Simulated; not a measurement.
# Al4As4: results and run times by method

Al4As4 has 8 atoms, and is taken here as neutral and with spin multiplicity 3, which need not be its ground state. A run at the PBE0-D4/def2-SVP level (200 basis functions) finished in 72 s, on 4 threads of an Arm Neoverse V2.

Neighbour distances: Al–As 2.30 Å, Al–Al 2.90 Å. Single points, run with an electronic-structure code. Settings: def2-SVP (200 functions); unrestricted; no search from other starts. Each run used 4 threads of an Arm Neoverse V2.

| Method | Energy (hartree) | Wall time | Notes |
| --- | --- | --- | --- |
| PBE-D4 | −9910.10971 | 15 s | started from an earlier run |
| r²SCAN-D4 | −9911.85498 | 75 s | started from an earlier run |
| PBE0-D4 | −9910.43683 | 72 s |  |

No ratio to PBE-D4 is drawn for r²SCAN-D4 or PBE0-D4, because of different settings or a start from an earlier run.

The PBE0-D4 run was launched with `dft run in.yaml --threads 4 --pin off --events-out ev --progress --plain --max-ram 4787MiB`.

Times are wall-clock times, each measured once on a host shared with other jobs, which makes it rough. The times of the program are those of a development build of December 2026. The results hold for the settings shown, and need not be converged.
